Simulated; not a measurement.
# CCr at 8 levels of theory: results, times and hardware

CCr has 2 atoms, and is taken here as neutral and with spin multiplicity 5, which need not be its ground state. A run at the RPA@PBE/def2-TZVPP level (95 basis functions) needed 21 s, on one NVIDIA H100 GPU and 2 threads of an AMD EPYC 7R13 (Zen 3). Every run below took under a minute.

Neighbour distances: Cr–C 1.69 Å. Single points, computed with an electronic-structure code. Settings: def2-TZVPP (95 functions); unrestricted.

| Method | Energy (hartree) | Correlation energy (hartree) | Dipole (D) | Wall time | Hardware | Notes |
| --- | --- | --- | --- | --- | --- | --- |
| PBE | −1082.12112 | – | – | 5.0 s | 1 × NVIDIA H100 + 2 threads, AMD EPYC 7R13 (Zen 3) |  |
| r²SCAN | −1082.34840 | – | 2.87 | 6.5 s | 1 × NVIDIA H100 + 2 threads, AMD EPYC 7R13 (Zen 3) | also forces |
| HF | −1081.01671 | – | – | 19 s | 1 thread, AMD EPYC 7R13 (Zen 3) |  |
| B3LYP | −1082.40283 | – | – | 7.0 s | 1 × NVIDIA H100 + 2 threads, AMD EPYC 7R13 (Zen 3) |  |
| HSE06 | −1082.10938 | – | – | 37 s | 1 × NVIDIA H100 + 2 threads, AMD EPYC 7R13 (Zen 3) |  |
| ωB97M-V | −1082.27890 | – | 3.04 | 15 s | 1 × NVIDIA H100 + 2 threads, AMD EPYC 7R13 (Zen 3) | also forces |
| B2PLYP | −1082.06051 | – | – | 31 s | 1 × NVIDIA H100 + 2 threads, AMD EPYC 7R13 (Zen 3) | 10 frozen orbitals |
| RPA@PBE | −1081.44751 | −0.57014 | – | 21 s | 1 × NVIDIA H100 + 2 threads, AMD EPYC 7R13 (Zen 3) | 10 frozen orbitals |

No ratio to PBE is drawn for the higher levels, because of different settings or searches for a lower state. ⟨S²⟩ of the unrestricted determinant reaches 7.67, against 6.00 for a pure spin state.

The RPA@PBE run was launched with `dft run in.yaml --threads 2 --pin off --events-out ev --progress --plain --max-ram 16896MiB --backend cuda --devices 0, --max-vram 18GiB`.

Times are wall-clock times, each measured once on a host shared with other jobs, which makes it rough. Other jobs may have used the GPU too. The program was a development build of December 2026, and later builds may differ in speed. Unless noted, its times include a search for a lower state from other starts. The results hold for the settings shown, and need not be converged.
